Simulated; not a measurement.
# How long does PBE0 take for C2H11AlGe2?

C2H11AlGe2 (SMILES [CH3][AlH][CH]([GeH3])[GeH3]) has 16 atoms, and is taken here as neutral and with spin multiplicity 3, which need not be its ground state. A run at the PBE0/def2-SVPD level (228 basis functions) finished in 2.9 min, on 2 threads of an Intel Xeon at 2.5 GHz (Skylake/Cascade Lake).

Neighbour distances include: Ge–C 1.96 Å, Al–C 1.95 to 1.96 Å, Ge–H 1.54 to 1.55 Å, Al–H 1.59 Å. Single point, computed with an electronic-structure code. Settings: def2-SVPD (228 functions); unrestricted. PBE0 took 2.9 min on 2 threads of an Intel Xeon at 2.5 GHz (Skylake/Cascade Lake). Result: energy −4477.68190 hartree.

Another geometry was used too. Neighbour distances include: Ge–C 1.97 Å, Al–C 1.98 to 2.00 Å, Ge–H 1.50 to 1.51 Å, Al–H 1.55 Å. Single point, run with an electronic-structure code. Settings: def2-SVP (165 functions); unrestricted; no search from other starts. r²SCAN-D4 took 19 s on 2 threads of an Intel Xeon at 2.5 GHz (Skylake/Cascade Lake). Result: energy −4478.33608 hartree.

The PBE0/def2-SVPD run was launched with `dft run input.yaml --threads 2 --pin off --max-ram 5220MiB --events-out events.jsonl --progress --plain --runs-dir runs`.

Each time is the wall time of a single run on a host shared with other jobs, which makes it rough. The times of the program are those of a development build of December 2026. Unless noted, its times include a search for a lower state from other starts. Results belong to these settings; their convergence is not shown here.
